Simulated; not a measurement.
# Timings for GaSi2H3Cl: HF and r²SCAN

GaSi2H3Cl (SMILES [SiH][Ga]1[SiH2][Cl]->1) has 7 atoms, and is taken here as neutral and with spin multiplicity 2. A run at the r²SCAN-D4/def2-SVP level (101 basis functions) finished in 3.9 s, on 2 threads of an Intel Xeon Platinum 8259CL (Cascade Lake). Every run below took under a minute.

Neighbour distances: Ga–Cl 2.39 Å, Ga–Si 2.41 to 2.54 Å, Si–Cl 2.39 Å, Si–H 1.49 to 1.54 Å. Single points, computed with an electronic-structure code. Settings: unrestricted. Each run used 2 threads of an Intel Xeon Platinum 8259CL (Cascade Lake).
- r²SCAN-D4 (def2-SVP, 101 functions; no search from other starts): 3.9 s; energy −2965.13857 hartree
- HF (STO-3G, 48 functions): 13 s; energy −2928.45879 hartree

No cost ratio is given, since the runs differ in settings. ⟨S²⟩ of the unrestricted determinant reaches 1.50, against 0.75 for a pure spin state.

The r²SCAN-D4/def2-SVP run was launched with `dft run input.yaml --threads 2 --pin off --max-ram 4350MiB --events-out events.jsonl --progress --plain --runs-dir runs`.

Times are wall-clock times, each measured once on a shared host, where other jobs can slow it. The program was a development build of December 2026, and later builds may differ in speed. Unless noted, its times include a search for a lower state from other starts. Results belong to these settings; their convergence is not shown here.
